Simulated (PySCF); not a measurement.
# C7H6OS at 2 levels of theory: results, times and hardware

C7H6OS (SMILES CS(=O)c1cc2ccc1=2) has 15 atoms, and is taken here as neutral and with spin multiplicity 1. An NMR calculation at the PBE0/pcSseg-1 level (190 basis functions) needed 22 s in PySCF, on 1 thread of an AMD EPYC 7B13 (Zen 3). Every run below took under a minute.

Neighbour distances: S–O 1.46 Å, C–S 1.82 to 1.86 Å, C–C 1.38 to 1.60 Å, C–H 1.08 to 1.09 Å. NMR calculations, computed with PySCF 2.14.0 (with in-house routines). Settings: pcSseg-1 (190 functions); density fitting. Hardware for each run: 1 thread of an AMD EPYC 7B13 (Zen 3).
- BP86: 39 s; mean C shielding 54.0 ppm, mean H shielding 26.63 ppm, HOMO–LUMO gap 3.05 eV
- PBE0: 22 s; mean C shielding 57.7 ppm, mean H shielding 26.60 ppm, HOMO–LUMO gap 4.98 eV

At the same numerical settings on the same kind of machine, PBE0 took about 0.58 times as long as BP86. A ratio under one can come from fewer iterations or a quieter host.

Each time is the wall time of a single run on a host shared with other jobs, which makes it rough. Results belong to these settings; their convergence is not shown here.
